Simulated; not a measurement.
# Timings for CH7AlBGaGe: LDA, CCSD(T) and more

CH7AlBGaGe has 12 atoms, and is taken here as neutral and with spin multiplicity 1. A run at the CCSD(T)/def2-TZVPP level (298 basis functions) finished in 13 s, on one NVIDIA H100 GPU and 2 threads of an AMD EPYC 7R13 (Zen 3).

Neighbour distances include: Ga–Ge 2.43 Å, Ga–Al 2.50 Å, Ga–B 2.11 Å, Al–C 2.04 Å. Single points, computed with an electronic-structure code. Hardware for each run: one NVIDIA H100 GPU and 2 threads of an AMD EPYC 7R13 (Zen 3).

| Method | Basis | Energy (hartree) | Correlation energy (hartree) | HOMO–LUMO gap (eV) | Dipole (D) | Wall time | Notes |
| --- | --- | --- | --- | --- | --- | --- | --- |
| LDA | def2-TZVPP (298 functions) | −4303.51253 | – | 1.25 | – | 1.8 s |  |
| revPBE-D4 | def2-TZVPP (298 functions) | −4311.09647 | – | 1.38 | – | 2.1 s |  |
| B97M-V | def2-TZVPP (298 functions) | −4310.64382 | – | 1.56 | – | 2.5 s |  |
| r²SCAN-D4 | def2-TZVPP (298 functions) | −4311.35305 | – | 1.62 | 0.65 | 2.5 s | also forces |
| BHLYP-D4 | def2-TZVPP (298 functions) | −4311.36479 | – | 4.54 | – | 2.3 s |  |
| HSE06-D4 | def2-TZVPP (298 functions) | −4310.72152 | – | 2.20 | – | 3.6 s |  |
| PBE0-D4 | def2-TZVPP (298 functions) | −4310.73282 | – | 2.95 | – | 2.0 s |  |
| B2PLYP | def2-TZVPP (298 functions) | −4310.51525 | – | – | – | 4.4 s | 25 frozen orbitals |
| MP2 | def2-QZVPP (572 functions) | −4308.59886 | −1.37220 | – | – | 9.6 s | 25 frozen orbitals |
| RPA@PBE | def2-TZVPP (298 functions) | −4308.45366 | −1.40927 | – | – | 2.8 s | 25 frozen orbitals |
| CCSD(T) | def2-TZVPP (298 functions) | −4308.05329 | −0.91814 | – | – | 13 s | 25 frozen orbitals |

No ratio to LDA/def2-TZVPP is drawn for the higher levels, because of different settings or a GPU on a shared host.

The CCSD(T)/def2-TZVPP run was launched with `dft run in.yaml --threads 2 --pin off --events-out ev --progress --plain --max-ram 22528MiB --backend cuda --devices 0, --max-vram 18GiB`.

Each time is the wall time of a single run on a host shared with other jobs, which makes it rough. Other jobs may have used the GPU too. The program was a development build of December 2026, and later builds may differ in speed. Unless noted, its times include a search for a lower state from other starts. Results belong to these settings; their convergence is not shown here.
